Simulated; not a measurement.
# How long does HSE06 take for W18AgSe36?

The system is a supercell of composition W18AgSe36 with a charge of −1 per cell. A run at the HSE06 level (55 atoms, 1×1×1 shifted k mesh) took 34 s, on one NVIDIA H100 GPU and 2 threads of an AMD EPYC 7R13 (Zen 3), building on an earlier run. Every run below took under a minute.

Cell: 55 atoms, edges of 9.750, 9.750 and 12.826 Å, angles of 90°, 90° and 120°, 19.20 Å³ per atom. Single points with forces, computed with an electronic-structure code. Settings: a 1×1×1 shifted k mesh; no spin polarisation. Hardware for each run: one NVIDIA H100 GPU and 2 threads of an AMD EPYC 7R13 (Zen 3).
- PBE (plane waves to 550 eV with PAW (an earlier set)): 3.5 s; gap 0.13 eV, largest force 0.018 eV/Å
- r²SCAN (plane waves to 500 eV with PAW (an earlier set)): 5.5 s; gap 0.13 eV, largest force 0.419 eV/Å
- HSE06 (plane waves to 420 eV with PAW (an earlier set); started from an earlier run; also populations and analysis of states): 34 s; largest force 0.576 eV/Å

No ratio to PBE is drawn for r²SCAN or HSE06, since the runs differ in settings. At one k point in this cell, the results of HSE06 may be off.

Each time is the wall time of a single run on a shared host, where other jobs can slow it. Other jobs may have used the GPU too. The program was a development build of December 2026, and later builds may differ in speed. Gaps lie between the cell's highest filled and lowest empty level on the k mesh. The 1×1×1 mesh is coarse, and a denser one would cost more. Results belong to these settings; their convergence is not shown here.
